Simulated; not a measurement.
# What r²SCAN and CCSD(T) cost for C5H4F2

C5H4F2 (SMILES FC1=CCC(F)=C1) has 11 atoms, and is taken here as neutral and with spin multiplicity 1. A run at the CCSD(T)/def2-SVP level (118 basis functions) took 27 s, on 2 threads of an Arm Neoverse V1. Every run below took under a minute.

Neighbour distances: C–F 1.33 to 1.34 Å, C–C 1.36 to 1.51 Å, C–H 1.10 to 1.11 Å. Single points, computed with an electronic-structure code. Each run used 2 threads of an Arm Neoverse V1.
- MP2 (def2-TZVPP, 273 functions; 7 frozen orbitals): 13 s; energy −391.92821 hartree, correlation energy −1.28114 hartree
- CCSD(T) (def2-SVP, 118 functions; 7 frozen orbitals): 27 s; energy −391.27434 hartree, correlation energy −1.08969 hartree

No cost ratio is given, since the runs differ in settings.

Another geometry was used too. Neighbour distances: C–F 1.34 Å, C–C 1.34 to 1.49 Å, C–H 1.07 to 1.09 Å. Single point, run with an electronic-structure code. Settings: def2-SVP (118 functions); no search from other starts. r²SCAN-D4 took 3.3 s on 2 threads of an Arm Neoverse V1. Result: energy −392.08073 hartree, HOMO–LUMO gap 4.09 eV.

The CCSD(T)/def2-SVP run was launched with `dft run input.yaml --threads 2 --pin off --max-ram 5220MiB --events-out events.jsonl --progress --plain --runs-dir runs`.

Times are wall-clock times, each measured once on a shared host, where other jobs can slow it. The program was a development build of December 2026, and later builds may differ in speed. Unless noted, its times include a search for a lower state from other starts. Results belong to these settings; their convergence is not shown here.
